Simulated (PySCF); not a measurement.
# The cost of calculations on CH5B2FO

CH5B2FO (SMILES CBOBF) has 10 atoms, and is taken here as neutral and with spin multiplicity 1. An NMR calculation at the B3LYP/pcSseg-2 level (250 basis functions) finished in 29 s in PySCF, on 1 thread of an Arm Neoverse N1.

Neighbour distances include: B–F 1.33 Å, B–O 1.33 to 1.35 Å, B–C 1.56 Å, C–H 1.10 Å. NMR calculations, computed with PySCF 2.14.0 (with in-house routines). Settings: pcSseg-2 (250 functions); density fitting.

| Method | Mean C shielding (ppm) | Mean H shielding (ppm) | HOMO–LUMO gap (eV) | Wall time | Hardware |
| --- | --- | --- | --- | --- | --- |
| KT2 | 172.1 | 28.80 | 5.96 | 45 s | 1 thread, Arm Neoverse N1 |
| PBE | 168.8 | 28.72 | 5.88 | 43 s | 1 thread, Arm Neoverse N1 |
| B3LYP | 169.0 | 29.03 | 7.87 | 29 s | 1 thread, Arm Neoverse N1 |
| PBE0 | 173.7 | 28.86 | 8.31 | 18 s | 1 thread, Arm Neoverse V1 |

At the same numerical settings on the same kind of machine, B3LYP took about 0.68 times as long as PBE. A ratio under one can come from fewer iterations or a quieter host. No ratio to PBE is drawn for PBE0, since the runs differ in hardware.

Times are wall-clock times, each measured once on a shared host, where other jobs can slow it. Results belong to these settings; their convergence is not shown here.
